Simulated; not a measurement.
# How long does r²SCAN take for HfH3?

The system is a crystal of composition HfH3. A relaxation of cell and atoms at the r²SCAN level (4 atoms, 22×22×22 k mesh) finished in 9.4 min, on 1 thread of an Arm Neoverse N1.

Starting cell: 4 atoms, space group I4/mmm, edges of 3.724 Å, angles of 131.6°, 131.6° and 70.9°, 7.07 Å³ per atom. Relaxations of cell and atoms, run with an electronic-structure code. Settings: a 22×22×22 k mesh; no spin polarisation.

| Method | Basis | Relaxed volume (Å³/atom) | Gap (eV) | Wall time | Hardware | Notes |
| --- | --- | --- | --- | --- | --- | --- |
| PBE | PAW, 420 eV | 7.08 | none | 5.9 min | 1 thread, AMD EPYC (Zen 3) | also fields on a grid |
| r²SCAN | PAW, 500 eV | 6.99 | none | 9.4 min | 1 thread, Arm Neoverse N1 |  |

No cost ratio is given, since the runs differ in hardware and settings.

The r²SCAN run was launched with `dft run input.yaml --threads 1 --pin off --max-ram 3072MiB --backend cpu --events-out ev --progress --plain --runs-dir out`.

Each time is the wall time of a single run on a shared host, where other jobs can slow it. The times of the program are those of a development build of December 2026. Results belong to these settings; their convergence is not shown here.
